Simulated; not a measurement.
What HF and r²SCAN cost for B2H2S2F4

B2H2S2F4 (SMILES F[B-](F)=[S+][B-](F)(F)[SH2+]) has 10 atoms, and is taken here as neutral and with spin multiplicity 1. A run at the r²SCAN-D4/def2-SVP level (130 basis functions) finished in 2.7 s, on 2 threads of an Arm Neoverse V2. Every run below took under ten seconds.

Neighbour distances: B–S 1.78 to 2.29 Å, B–F 1.32 to 1.33 Å, S–H 1.33 Å. Single points, run with an electronic-structure code. Each run used 2 threads of an Arm Neoverse V2.

Method     Basis                     Energy (hartree)  HOMO–LUMO gap (eV)  Wall time  Notes
r²SCAN-D4  def2-SVP (130 functions)  −1246.10696       5.89                2.7 s      no search from other starts
HF         STO-3G (50 functions)     −1228.68905       –                   0.24 s

No ratio is drawn from the two times, since the runs differ in settings.

The r²SCAN-D4/def2-SVP run was launched with:
    dft run input.yaml --threads 2 --pin off --max-ram 6090MiB --events-out events.jsonl --progress --plain --runs-dir runs

Each time is the wall time of a single run on a shared host, where other jobs can slow it. The times of the program are those of a development build of December 2026. Unless noted, its times include a search for a lower state from other starts. The results hold for the settings shown, and need not be converged.
